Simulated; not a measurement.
# SiAsH2O: results and run times by method

SiAsH2O (SMILES O=[Si-][AsH2]) has 5 atoms, and is taken here with a charge of −1 and with spin multiplicity 1. A run at the CCSD(T)/def2-TZVPPD level (176 basis functions) finished in 59 s, on 2 threads of an Arm Neoverse V1.

Neighbour distances: Si–As 2.61 Å, Si–O 1.55 Å, As–H 1.53 Å. Single points, computed with an electronic-structure code. Settings: def2-TZVPPD (176 functions). Each one ran with 2 threads of an Arm Neoverse V1.

| Method | Energy (hartree) | Correlation energy (hartree) | HOMO–LUMO gap (eV) | Wall time | Notes |
| --- | --- | --- | --- | --- | --- |
| PBE-D4 | −2601.34858 | – | – | 2.0 s |  |
| r²SCAN-D4 | −2601.82931 | – | – | 4.5 s |  |
| B3LYP-D4 | −2601.97719 | – | – | 3.6 s |  |
| PBE0-D4 | −2601.42764 | – | 3.72 | 3.1 s |  |
| ωB97M-V | −2601.73431 | – | – | 11 s |  |
| CCSD(T) | −2599.91550 | −0.68185 | – | 59 s | 15 frozen orbitals |

At the same numerical settings on the same kind of machine, r²SCAN-D4 took about 2.2 times as long as PBE-D4, ωB97M-V about 5.4 times and CCSD(T) about 29 times.

The CCSD(T) run was launched with `dft run in.yaml --threads 2 --pin off --events-out ev --progress --plain --max-ram 4352MiB`.

Times are wall-clock times, each measured once on a host shared with other jobs, which makes it rough. The program was a development build of December 2026, and later builds may differ in speed. Unless noted, its times include a search for a lower state from other starts. Results belong to these settings; their convergence is not shown here.
